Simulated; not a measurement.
# NaNH2SO: results and run times by method

NaNH2SO has 6 atoms, and is taken here as neutral and with spin multiplicity 1. A run at the CCSD(T)/def2-TZVPP level (164 basis functions) needed 44 s, on 2 threads of an Arm Neoverse V1. Every run below took under a minute.

Neighbour distances include: Na–S 2.59 Å, S–O 1.50 Å, N–S 1.58 Å, Na–O 1.95 Å. Single points, computed with an electronic-structure code. Each run used 2 threads of an Arm Neoverse V1.
- r²SCAN-D4 (def2-SVP, 71 functions; no search from other starts): 1.2 s; energy −691.21659 hartree
- HF (STO-3G, 30 functions): 0.10 s; energy −681.60692 hartree

No ratio is drawn from the two times, since the runs differ in settings.

Another geometry was used too. Neighbour distances include: Na–S 2.75 Å, S–O 1.55 Å, N–S 1.63 Å, Na–O 2.16 Å. Single point, run with an electronic-structure code. Settings: def2-TZVPP (164 functions). CCSD(T) (8 frozen orbitals) took 44 s on 2 threads of an Arm Neoverse V1. Result: energy −690.77671 hartree, correlation energy −0.86543 hartree.

The CCSD(T)/def2-TZVPP run was launched with `dft run input.yaml --threads 2 --pin off --max-ram 4350MiB --events-out events.jsonl --progress --plain --runs-dir runs`.

Times are wall-clock times, each measured once on a shared host, where other jobs can slow it. The program was a development build of December 2026, and later builds may differ in speed. Unless noted, its times include a search for a lower state from other starts. The results hold for the settings shown, and need not be converged.
